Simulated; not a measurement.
# Timings for C4H4FNS: r²SCAN, CCSD(T) and more

C4H4FNS (SMILES Cc1csc(F)n1) has 11 atoms, and is taken here as neutral and with spin multiplicity 1. A run at the CCSD(T)/def2-SVP level (122 basis functions) took 26 s, on 2 threads of an Arm Neoverse V1.

Neighbour distances include: C–S 1.74 Å, C–F 1.32 Å, C–N 1.28 to 1.38 Å, C–C 1.37 to 1.49 Å. Single points, run with an electronic-structure code. Hardware for each run: 2 threads of an Arm Neoverse V1.
- MP2 (def2-TZVPP, 284 functions; 11 frozen orbitals): 12 s; energy −706.59038 hartree, correlation energy −1.25783 hartree
- CCSD(T) (def2-SVP, 122 functions; 11 frozen orbitals): 26 s; energy −705.91154 hartree, correlation energy −1.08099 hartree

No ratio is drawn from the two times, since the runs differ in settings.

Another geometry was used too. Neighbour distances include: C–S 1.73 to 1.75 Å, C–F 1.32 Å, C–N 1.27 to 1.37 Å, C–C 1.36 to 1.49 Å. Single point, run with an electronic-structure code. Settings: def2-SVP (122 functions); no search from other starts. r²SCAN-D4 took 2.9 s on 2 threads of an Arm Neoverse V1. Result: energy −707.06675 hartree, HOMO–LUMO gap 4.81 eV.

The CCSD(T)/def2-SVP run was launched with `dft run input.yaml --threads 2 --pin off --max-ram 5220MiB --events-out events.jsonl --progress --plain --runs-dir runs`.

Times are wall-clock times, each measured once on a shared host, where other jobs can slow it. The program was a development build of December 2026, and later builds may differ in speed. Unless noted, its times include a search for a lower state from other starts. The results hold for the settings shown, and need not be converged.
